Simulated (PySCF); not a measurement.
# The cost of calculations on C4F3O2

C4F3O2 (SMILES O=C([O-])C#CC(F)(F)F) has 9 atoms, and is taken here with a charge of −1 and with spin multiplicity 1. An NMR calculation at the PBE0/pcSseg-1 level (153 basis functions) finished in 22 s in PySCF, on 1 thread of an Arm Neoverse N1.

Neighbour distances: C–F 1.36 Å, C–O 1.22 Å, C–C 1.21 to 1.56 Å. NMR calculations, run with PySCF 2.14.0 (with in-house routines). Settings: density fitting. Each run used 1 thread of an Arm Neoverse N1.

| Method | Basis | Mean C shielding (ppm) | HOMO–LUMO gap (eV) | Wall time | Notes |
| --- | --- | --- | --- | --- | --- |
| KT3 | aug-pcSseg-1 (234 functions) | 80.7 | 3.74 | 67 s |  |
| PBE0 | pcSseg-1 (153 functions) | 76.2 | 6.02 | 22 s | also field gradients |

No ratio is drawn from the two times, since the runs differ in settings.

Times are wall-clock times, each measured once on a shared host, where other jobs can slow it. The results hold for the settings shown, and need not be converged.
